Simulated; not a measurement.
# In2N: results and run times by method

In2N has 3 atoms, and is taken here with a charge of +1 and with spin multiplicity 1. A run at the CCSD(T)/def2-TZVPP level (131 basis functions) took 16 s, on 4 threads of an Arm Neoverse V2, building on an earlier run.

Neighbour distances: In–N 1.99 Å. Single points, computed with an electronic-structure code. Settings: no search from other starts; core potential; started from an earlier run. Each run used 4 threads of an Arm Neoverse V2.

| Method | Basis | Energy (hartree) | Correlation energy (hartree) | HOMO–LUMO gap (eV) | Wall time | Notes |
| --- | --- | --- | --- | --- | --- | --- |
| PBE-D4 | def2-TZVP (131 functions) | −434.70464 | – | 0.25 | 0.70 s |  |
| r²SCAN-D4 | def2-TZVP (131 functions) | −434.85156 | – | 0.46 | 1.5 s |  |
| PBE0-D4 | def2-TZVP (131 functions) | −434.67538 | – | 2.10 | 0.95 s |  |
| CCSD(T) | def2-TZVPP (131 functions) | −433.33893 | −0.75822 | – | 16 s | 9 frozen orbitals |

No ratio to PBE-D4/def2-TZVP is drawn for r²SCAN-D4/def2-TZVP, PBE0-D4/def2-TZVP or CCSD(T)/def2-TZVPP, because of different settings or a start from an earlier run.

The CCSD(T)/def2-TZVPP run was launched with `dft run in.yaml --threads 4 --pin off --events-out ev --progress --plain --max-ram 3916MiB`.

Times are wall-clock times, each measured once on a shared host, where other jobs can slow it. The times of the program are those of a development build of December 2026. Results belong to these settings; their convergence is not shown here.
